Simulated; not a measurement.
# Timings for C6H5NS: r²SCAN, CCSD(T) and more

C6H5NS (SMILES C#CC#CCC(N)=S) has 13 atoms, and is taken here as neutral and with spin multiplicity 1. A run at the CCSD(T)/def2-SVP level (141 basis functions) finished in 62 s, on 2 threads of an Intel Xeon at 2.7 GHz. Every run below took under five minutes.

Neighbour distances include: C–S 1.65 Å, C–N 1.34 Å, C–C 1.22 to 1.54 Å, N–H 1.01 to 1.02 Å. Single points, computed with an electronic-structure code. Each run used 2 threads of an Intel Xeon at 2.7 GHz.
- PBE0 (def2-SVPD, 207 functions; also forces): 12 s; energy −683.67102 hartree, HOMO–LUMO gap 5.08 eV, dipole 4.01 D
- MP2 (def2-TZVPP, 329 functions; 12 frozen orbitals): 29 s; energy −683.39216 hartree, correlation energy −1.30245 hartree
- CCSD(T) (def2-SVP, 141 functions; 12 frozen orbitals): 62 s; energy −682.78639 hartree, correlation energy −1.15427 hartree

No ratio to PBE0/def2-SVPD is drawn for MP2/def2-TZVPP or CCSD(T)/def2-SVP, since the runs differ in settings.

Another geometry was used too. Neighbour distances include: C–S 1.64 Å, C–N 1.34 Å, C–C 1.20 to 1.51 Å, N–H 1.01 Å. Single point, run with an electronic-structure code. Settings: def2-SVP (141 functions); no search from other starts. r²SCAN-D4 took 3.9 s on 2 threads of an Intel Xeon at 2.7 GHz. Result: energy −683.93675 hartree, HOMO–LUMO gap 3.39 eV.

The CCSD(T)/def2-SVP run was launched with `dft run input.yaml --threads 2 --pin off --max-ram 5220MiB --events-out events.jsonl --progress --plain --runs-dir runs`.

Times are wall-clock times, each measured once on a shared host, where other jobs can slow it. The times of the program are those of a development build of December 2026. Unless noted, its times include a search for a lower state from other starts. The results hold for the settings shown, and need not be converged.
